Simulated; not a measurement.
How long does CCSD(T) take for B2NH6?

B2NH6 has 9 atoms, and is taken here with a charge of +1 and with spin multiplicity 1. A run at the CCSD(T)/def2-TZVPP level (177 basis functions) finished in 13 s, on 2 threads of an Intel Xeon at 2.6 GHz. Every run below took under a minute.

Neighbour distances: B–N 1.35 to 1.47 Å, N–H 1.01 Å, B–H 1.18 to 1.19 Å. No bond of normal length joins B2NH4, H and H, which come within 0.79 Å. Single points, run with an electronic-structure code. Settings: def2-TZVPP (177 functions). Hardware for each run: 2 threads of an Intel Xeon at 2.6 GHz.

Method     Energy (hartree)  Correlation energy (hartree)  HOMO–LUMO gap (eV)  Wall time  Notes
PBE-D4     −107.62749        –                             –                   1.2 s
r²SCAN-D4  −107.72040        –                             –                   2.2 s
B3LYP-D4   −107.81628        –                             –                   1.6 s
PBE0-D4    −107.64922        –                             7.22                1.6 s
ωB97M-V    −107.72759        –                             –                   4.1 s
CCSD(T)    −107.54081        −0.46615                      –                   13 s       3 frozen orbitals

At the same numerical settings on the same kind of machine, r²SCAN-D4 took about 1.8 times as long as PBE-D4, ωB97M-V about 3.4 times and CCSD(T) about 10 times.

The CCSD(T) run was launched with:
    dft run in.yaml --threads 2 --pin off --events-out ev --progress --plain --max-ram 4352MiB

Each time is the wall time of a single run on a host shared with other jobs, which makes it rough. The times of the program are those of a development build of December 2026. Unless noted, its times include a search for a lower state from other starts. Results belong to these settings; their convergence is not shown here.
